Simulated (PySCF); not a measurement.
# Timings for C5H14OSi: PBE0 and B3LYP

C5H14OSi (SMILES CC(C)O[SiH](C)C) has 21 atoms, and is taken here as neutral and with spin multiplicity 1. An NMR calculation at the B3LYP/pcSseg-1 level (196 basis functions) finished in 14 s in PySCF, on 2 threads of an Intel Xeon Platinum 8581C (Emerald Rapids).

Neighbour distances include: Si–O 1.67 Å, Si–C 1.86 to 1.87 Å, C–O 1.41 Å, C–C 1.52 Å. NMR calculations, computed with PySCF 2.14.0 (with in-house routines). Settings: pcSseg-1 (196 functions); density fitting. Each run used 2 threads of an Intel Xeon Platinum 8581C (Emerald Rapids).
- B3LYP: 14 s; mean C shielding 154.5 ppm, mean H shielding 30.22 ppm, HOMO–LUMO gap 8.42 eV
- PBE0 (also field gradients and fields on a grid): 23 s; mean C shielding 160.3 ppm, mean H shielding 30.10 ppm, HOMO–LUMO gap 8.95 eV

No ratio is drawn from the two times, since the runs differ in settings.

Each time is the wall time of a single run on a host shared with other jobs, which makes it rough. Results belong to these settings; their convergence is not shown here.
